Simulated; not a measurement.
InBGeSiH4 at 2 levels of theory: results, times and hardware

InBGeSiH4 has 8 atoms, and is taken here as neutral and with spin multiplicity 1. A run at the CCSD(T)/def2-SVP level (110 basis functions) took 8.4 s, on 2 threads of an Intel Xeon 6975P-C (Granite Rapids).

Neighbour distances include: In–Ge 2.82 Å, In–B 2.59 Å, Ge–Si 2.31 Å, B–Si 1.92 Å. Single points, computed with an electronic-structure code. Settings: core potential. Each one ran with 2 threads of an Intel Xeon 6975P-C (Granite Rapids).

Method   Basis                       Energy (hartree)  Correlation energy (hartree)  Wall time  Notes
MP2      def2-TZVPP (227 functions)  −2581.24278       −0.77904                      8.4 s      19 frozen orbitals
CCSD(T)  def2-SVP (110 functions)    −2580.63707       −0.57171                      8.4 s      19 frozen orbitals

No cost ratio is given, since the runs differ in settings.

The CCSD(T)/def2-SVP run was launched with:
    dft run input.yaml --threads 2 --pin off --max-ram 4350MiB --events-out events.jsonl --progress --plain --runs-dir runs

Each time is the wall time of a single run on a host shared with other jobs, which makes it rough. The program was a development build of December 2026, and later builds may differ in speed. Unless noted, its times include a search for a lower state from other starts. Results belong to these settings; their convergence is not shown here.
